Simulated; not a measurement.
# AlSiNH3Br: results and run times by method

AlSiNH3Br (SMILES [AlH2][N]=[SiH]Br) has 7 atoms, and is taken here as neutral and with spin multiplicity 1. A run at the r²SCAN-D4/def2-SVP level (97 basis functions) took 7.5 s, on 1 thread of an AMD EPYC (Zen 3). Every run below took under ten seconds.

Neighbour distances include: Si–Br 2.22 Å, Si–N 1.61 Å, Al–N 1.79 Å, Si–H 1.45 Å. Single points, computed with an electronic-structure code. Each run used 1 thread of an AMD EPYC (Zen 3).

| Method | Basis | Energy (hartree) | HOMO–LUMO gap (eV) | Wall time | Notes |
| --- | --- | --- | --- | --- | --- |
| r²SCAN-D4 | def2-SVP (97 functions) | −3162.05397 | 3.25 | 7.5 s | no search from other starts |
| HF | STO-3G (44 functions) | −3124.75082 | – | 1.9 s |  |

No ratio is drawn from the two times, since the runs differ in settings.

The r²SCAN-D4/def2-SVP run was launched with `dft run input.yaml --threads 1 --pin off --max-ram 2610MiB --events-out events.jsonl --progress --plain --runs-dir runs`.

Each time is the wall time of a single run on a host shared with other jobs, which makes it rough. The times of the program are those of a development build of December 2026. Unless noted, its times include a search for a lower state from other starts. The results hold for the settings shown, and need not be converged.
